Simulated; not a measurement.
# Timings for ZnAl14N16: PBE, HSE06 and more

The system is a supercell of composition ZnAl14N16 with a charge of −4 per cell. A run at the HSE06 level (31 atoms, 1×1×1 shifted k mesh) finished in 11 s, on 8 threads of an Arm Neoverse V2. Every run below took under a minute.

Cell: 31 atoms, edges of 6.260, 6.260 and 10.035 Å, angles of 90°, 90° and 120°, 10.98 Å³ per atom. Single points with forces, computed with an electronic-structure code. Settings: no spin polarisation. Each one ran with 8 threads of an Arm Neoverse V2.
- LDA (plane waves to 420 eV with PAW (an earlier set); 1×1×1 shifted mesh): 1.4 s; gap 4.29 eV, largest force 0.256 eV/Å
- PBE (plane waves to 420 eV with PAW (an earlier set); 2×2×2 shifted mesh): 3.3 s; gap 3.87 eV, largest force 0.516 eV/Å
- r²SCAN (plane waves to 500 eV with PAW (an earlier set); 1×1×1 shifted mesh): 3.2 s; gap 4.98 eV, largest force 0.229 eV/Å
- HSE06 (plane waves to 420 eV with PAW (an earlier set); 1×1×1 shifted mesh): 11 s; gap 5.77 eV, largest force 0.204 eV/Å

On like hardware and at like settings, HSE06 took about 8.2 times as long as LDA. No ratio to LDA is drawn for r²SCAN, since the runs differ in settings. From LDA to HSE06 the gap goes from 4.29 to 5.77 eV.

The HSE06 run was launched with `dft run input.yaml --threads 8 --pin off --max-ram 19783MiB --backend cpu --events-out ev --progress --plain --runs-dir out`.

Times are wall-clock times, each measured once on a host shared with other jobs, which makes it rough. The program was a development build of December 2026, and later builds may differ in speed. Gaps lie between the cell's highest filled and lowest empty level on the k mesh. The 1×1×1 mesh is coarse, and a denser one would cost more. Results belong to these settings; their convergence is not shown here.
